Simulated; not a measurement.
# C2H5NO3: results and run times by method

C2H5NO3 (SMILES NO.O=C=CO) has 11 atoms, and is taken here as neutral and with spin multiplicity 1. A geometry optimisation at the PBE0-D4/def2-TZVPP level (256 basis functions) finished in 4.5 min, on 4 threads of an AMD EPYC 7R43 (Zen 3). Every run below took under five minutes.

Neighbour distances at the start include: N–O 1.44 Å, C–O 1.19 to 1.38 Å, C–C 1.34 Å, O–H 0.98 to 0.99 Å. No bond of normal length joins NH3O and C2H2O2, which come within 1.79 Å. Geometry optimisations, computed with an electronic-structure code.

| Method | Basis | Energy (hartree) | Dipole (D) | Wall time | Hardware |
| --- | --- | --- | --- | --- | --- |
| PBE-D4 | def2-SVP (109 functions) | −358.86902 | 1.42 | 14 s | 4 threads, Arm Neoverse V1 |
| HF | 6-31G* (100 functions) | −357.54251 | 2.94 | 44 s | 4 threads, Arm Neoverse V1 |
| PBE0-D4 | def2-TZVPP (256 functions) | −359.29252 | 2.55 | 4.5 min | 4 threads, AMD EPYC 7R43 (Zen 3) |

No ratio to PBE-D4/def2-SVP is drawn for PBE0-D4/def2-TZVPP, since the runs differ in hardware and settings.

The PBE0-D4/def2-TZVPP run was launched with `dft run input.yaml --threads 4 --pin off --max-ram 10240MiB --backend cpu --events-out ev --progress --plain --runs-dir out`.

Each time is the wall time of a single run on a shared host, where other jobs can slow it. The program was a development build of December 2026, and later builds may differ in speed. Unless noted, its times include a search for a lower state from other starts. Results belong to these settings; their convergence is not shown here.
